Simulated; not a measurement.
# What LDA and CCSD(T) cost for C3H4IN

C3H4IN (SMILES C=CC(=N)I) has 9 atoms, and is taken here as neutral and with spin multiplicity 1. A run at the CCSD(T)/def2-TZVPP level (230 basis functions) finished in 3.1 min, on 4 threads of an Arm Neoverse V1.

Neighbour distances include: C–I 2.16 Å, C–N 1.25 Å, C–C 1.33 to 1.46 Å, N–H 1.01 Å. Single points, computed with an electronic-structure code. Settings: core potential. Each one ran with 4 threads of an Arm Neoverse V1.

| Method | Basis | Energy (hartree) | Correlation energy (hartree) | HOMO–LUMO gap (eV) | Dipole (D) | Wall time | Notes |
| --- | --- | --- | --- | --- | --- | --- | --- |
| LDA | def2-TZVPP (230 functions) | −467.27708 | – | 3.48 | – | 1.2 s |  |
| revPBE-D4 | def2-TZVPP (230 functions) | −469.23941 | – | 3.59 | – | 1.9 s |  |
| B97M-V | def2-TZVPP (230 functions) | −469.19820 | – | 4.15 | – | 8.5 s |  |
| r²SCAN-D4 | def2-TZVPP (230 functions) | −469.23541 | – | 3.97 | 1.11 | 4.4 s | also forces |
| HSE06-D4 | def2-TZVPP (230 functions) | −469.01799 | – | 4.98 | – | 2.9 s |  |
| PBE0-D4 | def2-TZVPP (230 functions) | −469.02916 | – | 5.76 | – | 2.7 s |  |
| ωB97X-V | def2-TZVPP (230 functions) | −469.14699 | – | 10.31 | – | 7.5 s |  |
| PBE-QIDH | def2-TZVPP (230 functions) | −468.83855 | – | – | – | 6.0 s | 8 frozen orbitals |
| MP2 | def2-QZVPP (430 functions) | −468.47137 | −1.39635 | – | – | 21 s | 8 frozen orbitals |
| RPA@PBE | def2-TZVPP (230 functions) | −468.71826 | −1.70644 | – | – | 8.5 s | 8 frozen orbitals |
| CCSD(T) | def2-TZVPP (230 functions) | −468.28350 | −1.21718 | – | – | 3.1 min | 8 frozen orbitals |

With matching settings and hardware, PBE-QIDH/def2-TZVPP took about 5.0 times as long as LDA/def2-TZVPP, RPA@PBE/def2-TZVPP about 7.1 times and CCSD(T)/def2-TZVPP about 160 times. No ratio to LDA/def2-TZVPP is drawn for r²SCAN-D4/def2-TZVPP or MP2/def2-QZVPP, since the runs differ in settings.

The CCSD(T)/def2-TZVPP run was launched with `dft run in.yaml --threads 4 --pin off --events-out ev --progress --plain --max-ram 10444MiB`.

Times are wall-clock times, each measured once on a host shared with other jobs, which makes it rough. The times of the program are those of a development build of December 2026. Unless noted, its times include a search for a lower state from other starts. The results hold for the settings shown, and need not be converged.
